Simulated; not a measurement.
# Timings for C3H6FNSi: PBE, CCSD(T) and more

C3H6FNSi (SMILES F[SiH2]C1C=NC1) has 12 atoms, and is taken here as neutral and with spin multiplicity 1. A run at the CCSD(T)/def2-TZVPP level (281 basis functions) finished in 6.0 min, on 4 threads of an Arm Neoverse V1. Every run below took under ten minutes.

Neighbour distances include: Si–F 1.60 Å, Si–C 1.86 Å, C–N 1.28 to 1.48 Å, C–C 1.50 to 1.56 Å. Single points, run with an electronic-structure code. Each run used 4 threads of an Arm Neoverse V1.

| Method | Basis | Energy (hartree) | Correlation energy (hartree) | HOMO–LUMO gap (eV) | Dipole (D) | Wall time | Notes |
| --- | --- | --- | --- | --- | --- | --- | --- |
| PBE-D4 | def2-TZVPP (281 functions) | −561.68355 | – | 4.60 | 1.70 | 3.4 s | also forces |
| r²SCAN-D4 | def2-TZVPP (281 functions) | −561.97389 | – | 5.10 | 1.74 | 7.0 s | also forces |
| B3LYP-D4 | def2-TZVPP (281 functions) | −562.18105 | – | 6.67 | 1.74 | 7.0 s | also forces |
| PBE0-D4 | def2-TZVPP (281 functions) | −561.72626 | – | 7.16 | – | 4.1 s |  |
| ωB97X-V | def2-TZVPP (281 functions) | −562.01480 | – | 11.86 | – | 11 s |  |
| B2PLYP | def2-TZVPP (281 functions) | −561.82032 | – | – | – | 8.5 s | 10 frozen orbitals |
| MP2 | def2-QZVPP (535 functions) | −561.20291 | −1.13416 | – | – | 61 s | 10 frozen orbitals |
| CCSD(T) | def2-TZVPP (281 functions) | −561.18499 | −1.13799 | – | – | 6.0 min | 10 frozen orbitals |

At the same numerical settings on the same kind of machine, r²SCAN-D4/def2-TZVPP took about 2.1 times as long as PBE-D4/def2-TZVPP, and B3LYP-D4/def2-TZVPP about 2.1 times. No ratio to PBE-D4/def2-TZVPP is drawn for the other higher levels, since the runs differ in settings.

The CCSD(T)/def2-TZVPP run was launched with `dft run in.yaml --threads 4 --pin off --events-out ev --progress --plain --max-ram 10444MiB`.

Times are wall-clock times, each measured once on a host shared with other jobs, which makes it rough. The program was a development build of December 2026, and later builds may differ in speed. Unless noted, its times include a search for a lower state from other starts. Results belong to these settings; their convergence is not shown here.
